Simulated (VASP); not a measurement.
AcAu: results and run times by method

The system is a crystal of composition AcAu. A run at the r²SCAN level (2 atoms, 10×10×10 k mesh) took 3.4 min in VASP, with 1 MPI rank on an Intel Xeon. Every run below took under five minutes.

Cell: 2 atoms, space group Pm-3m, edges of 3.913 Å, angles of 90°, 29.97 Å³ per atom. Single points, run with VASP 6.6.1. Settings: a 10×10×10 k mesh; no spin polarisation.

Method  Basis                 Gap (eV)  Pressure (GPa)  Wall time  Hardware                      Notes
LDA     PAW (Ac, Au), 500 eV  none      −5.0            30 s       1 MPI rank, AMD EPYC (Zen 5)
PBE     PAW (Ac, Au), 500 eV  none      0.0             40 s       1 MPI rank, AMD EPYC (Zen 5)
r²SCAN  PAW (Ac, Au), 800 eV  none      −0.8            3.4 min    1 MPI rank, Intel Xeon        also fields on a grid

No ratio to PBE is drawn for r²SCAN, since the runs differ in hardware and settings. The time of r²SCAN includes a first step with PBE, which took 52 s.

Each step of the r²SCAN run was launched with:
    mpirun -np 1 vasp_std > vasp.out

Each time is the wall time of a single run on a shared host, where other jobs can slow it. The results hold for the settings shown, and need not be converged.
